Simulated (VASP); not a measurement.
# What PBE and r²SCAN cost for SmCd

The system is a crystal of composition SmCd. A run at the r²SCAN level (2 atoms, 6×6×6 k mesh) finished in 6.0 min in VASP, with 1 MPI rank on an AMD EPYC (Zen 5). Every run below took under ten minutes.

Cell: 2 atoms, space group Pm-3m, edges of 3.771 Å, angles of 90°, 26.81 Å³ per atom. Single points with populations, computed with VASP 6.6.1. Settings: spin-polarised.
- PBE (plane waves to 600 eV with PAW (Cd, Sm); 7×7×7 mesh): 76 s with 1 MPI rank on an AMD EPYC 7R13 (Zen 3); no gap, pressure 5.0 GPa, net moment 5.89 μB
- PBEsol (plane waves to 600 eV with PAW (Cd, Sm); 10×10×10 mesh): 4.2 min with 1 MPI rank on an Intel Xeon; no gap, pressure 1.3 GPa, net moment 5.92 μB
- r²SCAN (plane waves to 800 eV with PAW (Cd, Sm); 6×6×6 mesh): 6.0 min with 1 MPI rank on an AMD EPYC (Zen 5); no gap, pressure 4.1 GPa, net moment 5.88 μB

No ratio to PBE is drawn for r²SCAN, since the runs differ in hardware and settings. The time of r²SCAN includes a first step with PBE, which took 1.8 min.

Each step of the r²SCAN run was launched with `mpirun -np 1 vasp_std > vasp.out`.

Each time is the wall time of a single run on a host shared with other jobs, which makes it rough. Some runs may not have reached the lowest state. Results belong to these settings; their convergence is not shown here.
